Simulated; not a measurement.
# The cost of calculations on Mg5Sc

The system is a crystal of composition Mg5Sc. A relaxation of cell and atoms at the r²SCAN level (6 atoms, 12×12×8 k mesh) finished in 4.1 min, on 1 thread of an Arm Neoverse V2. Every run below took under five minutes.

Starting cell: 6 atoms, space group P-62m, edges of 5.572, 5.572 and 5.106 Å, angles of 90°, 90° and 120°, 22.88 Å³ per atom. Relaxations of cell and atoms, run with an electronic-structure code. Settings: a 12×12×8 k mesh; no spin polarisation.
- PBE (plane waves to 420 eV with PAW): 57 s on 1 thread of an Intel Xeon 6975P-C (Granite Rapids); relaxed volume 23.19 Å³/atom, no gap
- r²SCAN (plane waves to 500 eV with PAW): 4.1 min on 1 thread of an Arm Neoverse V2; relaxed volume 22.96 Å³/atom, no gap

No ratio is drawn from the two times, since the runs differ in hardware and settings.

The r²SCAN run was launched with `dft run input.yaml --threads 1 --pin off --max-ram 3072MiB --backend cpu --events-out ev --progress --plain --runs-dir out`.

Each time is the wall time of a single run on a shared host, where other jobs can slow it. The program was a development build of December 2026, and later builds may differ in speed. The results hold for the settings shown, and need not be converged.
